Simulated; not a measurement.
# Timings for Ag15CuO8: PBEsol and HSE06

The system is a periodic cell of composition Ag15CuO8. A run at the HSE06 level (48 atoms, 1×1×1 k mesh) finished in 16 s, on one NVIDIA GB200 GPU and 8 threads of an Arm Neoverse V2. Every run below took under a minute.

Cell: 48 atoms, space group P1, edges of 9.328 Å, angles of 90°, 16.91 Å³ per atom. Single point with forces, populations and analysis of states, run with an electronic-structure code. Settings: plane waves to 420 eV with PAW; a 1×1×1 k mesh; no spin polarisation. HSE06 took 16 s on one NVIDIA GB200 GPU and 8 threads of an Arm Neoverse V2. Result: gap 1.22 eV, largest force 0.173 eV/Å.

Starting cell: 48 atoms, edges of 9.357 Å, angles of 90°, 17.07 Å³ per atom. Relaxation of the atoms and part of the cell, run with an electronic-structure code. Further output: populations. Settings: plane waves to 420 eV with PAW; a 1×1×1 shifted k mesh; no spin polarisation; symmetry off. PBEsol took 10 s on one NVIDIA GB200 GPU and 8 threads of an Arm Neoverse V2. Result: relaxed volume 16.91 Å³/atom, gap 0.66 eV.

The HSE06 run was launched with `dft run in.yaml --threads 8 --pin off --max-ram 118750MiB --runs-dir r --events-out ev --progress --plain --backend cuda --devices 0, --max-vram 170GiB`.

Times are wall-clock times, each measured once on a shared host, where other jobs can slow it. Other jobs may have used the GPU too. The program was a development build of December 2026, and later builds may differ in speed. Gaps are read on the k mesh, which can miss the band edges. The results hold for the settings shown, and need not be converged.
